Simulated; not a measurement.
# TeSe2: results and run times by method

TeSe2 has 3 atoms, and is taken here as neutral and with spin multiplicity 1. A run at the CCSD(T)/def2-TZVPP level (146 basis functions) finished in 35 s, on 4 threads of an Arm Neoverse V1, building on an earlier run. Every run below took under a minute.

Neighbour distances: Te–Se 2.44 Å, Se–Se 2.22 Å. Single points, computed with an electronic-structure code. Settings: no search from other starts; core potential; started from an earlier run. Each run used 4 threads of an Arm Neoverse V1.
- LDA (def2-TZVP, 146 functions): 0.75 s; energy −5063.95043 hartree, HOMO–LUMO gap 0.64 eV
- PBE-D4 (def2-TZVP, 146 functions; also forces): 1.4 s; energy −5070.45011 hartree, HOMO–LUMO gap 0.67 eV, dipole 0.76 D
- r²SCAN-D4 (def2-TZVP, 146 functions): 2.6 s; energy −5071.24232 hartree, HOMO–LUMO gap 0.77 eV
- PBE0-D4 (def2-TZVP, 146 functions): 1.9 s; energy −5070.59914 hartree, HOMO–LUMO gap 2.12 eV
- PBE-QIDH (def2-TZVP, 146 functions; 22 frozen orbitals): 3.3 s; energy −5069.78889 hartree
- CCSD(T) (def2-TZVPP, 146 functions; 22 frozen orbitals): 35 s; energy −5067.70021 hartree, correlation energy −1.02378 hartree

No ratio to PBE-D4/def2-TZVP is drawn for the higher levels, since the runs differ in settings.

The CCSD(T)/def2-TZVPP run was launched with `dft run in.yaml --threads 4 --pin off --events-out ev --progress --plain --max-ram 3916MiB`.

Each time is the wall time of a single run on a shared host, where other jobs can slow it. The times of the program are those of a development build of December 2026. Results belong to these settings; their convergence is not shown here.
